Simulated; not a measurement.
# The cost of calculations on CH7AlOSSi

CH7AlOSSi has 12 atoms, and is taken here as neutral and with spin multiplicity 1. A run at the CCSD(T)/def2-TZVPP level (286 basis functions) took 4.0 min, on 4 threads of an Arm Neoverse V1.

Neighbour distances include: Al–S 2.22 Å, Al–Si 2.45 Å, Al–O 2.00 Å, Si–C 1.93 Å. Single points, computed with an electronic-structure code. Hardware for each run: 4 threads of an Arm Neoverse V1.

| Method | Basis | Energy (hartree) | Correlation energy (hartree) | HOMO–LUMO gap (eV) | Dipole (D) | Wall time | Notes |
| --- | --- | --- | --- | --- | --- | --- | --- |
| PBE-D4 | def2-TZVPP (286 functions) | −1047.18524 | – | 4.43 | 4.09 | 3.8 s | also forces |
| r²SCAN-D4 | def2-TZVPP (286 functions) | −1047.63503 | – | 5.08 | 4.25 | 7.5 s | also forces |
| PBE0-D4 | def2-TZVPP (286 functions) | −1047.27878 | – | 6.35 | – | 4.8 s |  |
| ωB97M-V | def2-TZVPP (286 functions) | −1047.66256 | – | 9.92 | 4.15 | 18 s | also forces |
| ωB97X-V | def2-TZVPP (286 functions) | −1047.59515 | – | 10.49 | – | 12 s |  |
| B2PLYP | def2-TZVPP (286 functions) | −1047.31904 | – | – | – | 8.0 s | 17 frozen orbitals |
| MP2 | def2-QZVPP (534 functions) | −1046.20149 | −0.85912 | – | – | 33 s | 17 frozen orbitals |
| CCSD(T) | def2-TZVPP (286 functions) | −1046.20285 | −0.89299 | – | – | 4.0 min | 17 frozen orbitals |

With matching settings and hardware, r²SCAN-D4/def2-TZVPP took about 2.0 times as long as PBE-D4/def2-TZVPP, and ωB97M-V/def2-TZVPP about 4.6 times. No ratio to PBE-D4/def2-TZVPP is drawn for the other higher levels, since the runs differ in settings.

The CCSD(T)/def2-TZVPP run was launched with `dft run in.yaml --threads 4 --pin off --events-out ev --progress --plain --max-ram 10444MiB`.

Times are wall-clock times, each measured once on a host shared with other jobs, which makes it rough. The program was a development build of December 2026, and later builds may differ in speed. Unless noted, its times include a search for a lower state from other starts. Results belong to these settings; their convergence is not shown here.
